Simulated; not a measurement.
# The cost of calculations on NbS2

The system is a crystal of composition NbS2. A relaxation of cell and atoms at the r²SCAN level (3 atoms, 18×18×18 k mesh) needed 11 min, on 4 threads of an Intel Xeon Platinum 8259CL (Cascade Lake).

Starting cell: 3 atoms, space group R3m, edges of 6.648 Å, angles of 29.4°, 20.84 Å³ per atom. Relaxations of cell and atoms, computed with an electronic-structure code. Further output: populations. Settings: an 18×18×18 k mesh; spin-polarised.
- PBE (plane waves to 420 eV with PAW): 13 min on 1 thread of an Intel Xeon 6975P-C (Granite Rapids); relaxed volume 22.04 Å³/atom, no gap, net moment 0.00 μB
- r²SCAN (plane waves to 500 eV with PAW): 11 min on 4 threads of an Intel Xeon Platinum 8259CL (Cascade Lake); relaxed volume 20.66 Å³/atom, no gap, net moment 0.82 μB

No ratio is drawn from the two times, since the runs differ in hardware and settings.

The r²SCAN run was launched with `dft run input.yaml --threads 4 --pin off --max-ram 8192MiB --backend cpu --events-out ev --progress --plain --runs-dir out`.

Each time is the wall time of a single run on a host shared with other jobs, which makes it rough. The program was a development build of December 2026, and later builds may differ in speed. With spin, its times can include a search for a lower state. Some runs may not have reached the lowest state. Results belong to these settings; their convergence is not shown here.
